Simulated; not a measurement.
# LiAlSiH4O at 6 levels of theory: results, times and hardware

LiAlSiH4O (SMILES [Li][O][SiH2][AlH2]) has 8 atoms, and is taken here as neutral and with spin multiplicity 1. A run at the CCSD(T)/def2-TZVPP level (190 basis functions) needed 30 s, on 2 threads of an Arm Neoverse V2.

Neighbour distances include: Al–Si 2.47 Å, Si–O 1.60 Å, Li–O 1.62 Å, Si–H 1.51 Å. Single points, run with an electronic-structure code. Settings: def2-TZVPP (190 functions). Each one ran with 2 threads of an Arm Neoverse V2.

| Method | Energy (hartree) | Correlation energy (hartree) | HOMO–LUMO gap (eV) | Wall time | Notes |
| --- | --- | --- | --- | --- | --- |
| PBE-D4 | −616.78632 | – | – | 1.8 s |  |
| r²SCAN-D4 | −617.08357 | – | – | 3.9 s |  |
| B3LYP-D4 | −617.24927 | – | – | 2.4 s |  |
| PBE0-D4 | −616.84296 | – | 4.52 | 2.3 s |  |
| ωB97M-V | −617.10254 | – | – | 8.5 s |  |
| CCSD(T) | −616.14964 | −0.54187 | – | 30 s | 11 frozen orbitals |

At the same numerical settings on the same kind of machine, r²SCAN-D4 took about 2.1 times as long as PBE-D4, ωB97M-V about 4.7 times and CCSD(T) about 16 times.

The CCSD(T) run was launched with `dft run in.yaml --threads 2 --pin off --events-out ev --progress --plain --max-ram 4352MiB`.

Each time is the wall time of a single run on a shared host, where other jobs can slow it. The program was a development build of December 2026, and later builds may differ in speed. Unless noted, its times include a search for a lower state from other starts. The results hold for the settings shown, and need not be converged.
